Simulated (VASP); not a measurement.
# KZn3: results and run times by method

The system is a crystal of composition KZn3. A run at the HSE06 level (8 atoms, 2×2×2 k mesh) needed 21 min in VASP, with 1 MPI rank on an AMD EPYC 7R43 (Zen 3).

Cell: 8 atoms, space group Pm-3n, edges of 5.102 Å, angles of 90°, 16.60 Å³ per atom. Single points, computed with VASP 6.6.1. Settings: no spin polarisation.

| Method | Basis | k mesh | Gap (eV) | Pressure (GPa) | Wall time | Hardware | Notes |
| --- | --- | --- | --- | --- | --- | --- | --- |
| PBE | PAW (K_sv, Zn), 500 eV | 7×7×7 | none | 19.4 | 2.9 min | 1 MPI rank, AMD EPYC (Zen 3) |  |
| HSE06 | PAW (K_sv, Zn), 400 eV | 2×2×2 | none | 17.2 | 21 min | 1 MPI rank, AMD EPYC 7R43 (Zen 3) | also fields on a grid |

No ratio is drawn from the two times, since the runs differ in hardware and settings. The time of HSE06 includes a first step with PBE, which took 23 s.

Each step of the HSE06 run was launched with `mpirun -np 1 vasp_std > vasp.out`.

Each time is the wall time of a single run on a host shared with other jobs, which makes it rough. The 2×2×2 mesh is coarse, and a denser one would cost more. The results hold for the settings shown, and need not be converged.
